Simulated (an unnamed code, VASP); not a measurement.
# ZrSnTe3 at 2 levels of theory: results, times and hardware

The system is a crystal of composition ZrSnTe3. A relaxation of cell and atoms at the r²SCAN+rVV10 level (10 atoms, 6×6×2 k mesh) finished in 3.3 min in the unnamed code, on 4 threads of an Arm Neoverse V2.

Starting cell: 10 atoms, space group Cmcm, edges of 7.709, 7.709 and 9.886 Å, angles of 90°, 90° and 150.6°, 28.85 Å³ per atom. Relaxation of cell and atoms, computed with the unnamed code. Settings: plane waves to 500 eV with PAW; a 6×6×2 k mesh; no spin polarisation. r²SCAN+rVV10 took 3.3 min on 4 threads of an Arm Neoverse V2. Result: relaxed volume 29.78 Å³/atom, no gap.

The cell is the same as at the start above. Single point with forces, stress and fields on a grid, run with VASP 6.6.1. Settings: plane waves to 500 eV with PAW (Sn_d, Te, Zr_sv); a 6×6×2 k mesh; no spin polarisation; PBEsol. Result: no gap, pressure 0.1 GPa, largest force 0.017 eV/Å.

The r²SCAN+rVV10 run was launched with `dft run input.yaml --threads 4 --pin off --max-ram 4608MiB --backend cpu --events-out ev --progress --plain --runs-dir out`.

Times are wall-clock times, each measured once on a host shared with other jobs, which makes it rough. The unnamed code was a development build of December 2026, and later builds may differ in speed. The results hold for the settings shown, and need not be converged.
